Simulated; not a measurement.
# The cost of calculations on CH2AlClF

CH2AlClF (SMILES [F][Al+][CH2]Cl) has 6 atoms, and is taken here with a charge of +1 and with spin multiplicity 1. A run at the r²SCAN-D4/def2-SVP level (74 basis functions) took 0.98 s, on 1 thread of an Intel Xeon 6975P-C (Granite Rapids). Every run below took under ten seconds.

Neighbour distances: C–Cl 1.77 Å, Al–F 1.62 Å, Al–C 2.05 Å, C–H 1.10 Å. Single points, computed with an electronic-structure code. Hardware for each run: 1 thread of an Intel Xeon 6975P-C (Granite Rapids).
- r²SCAN-D4 (def2-SVP, 74 functions; no search from other starts): 0.98 s; energy −841.07547 hartree, HOMO–LUMO gap 3.36 eV
- HF (STO-3G, 30 functions): 0.12 s; energy −830.05592 hartree

No ratio is drawn from the two times, since the runs differ in settings.

The r²SCAN-D4/def2-SVP run was launched with `dft run input.yaml --threads 1 --pin off --max-ram 2610MiB --events-out events.jsonl --progress --plain --runs-dir runs`.

Each time is the wall time of a single run on a host shared with other jobs, which makes it rough. The times of the program are those of a development build of December 2026. Unless noted, its times include a search for a lower state from other starts. The results hold for the settings shown, and need not be converged.
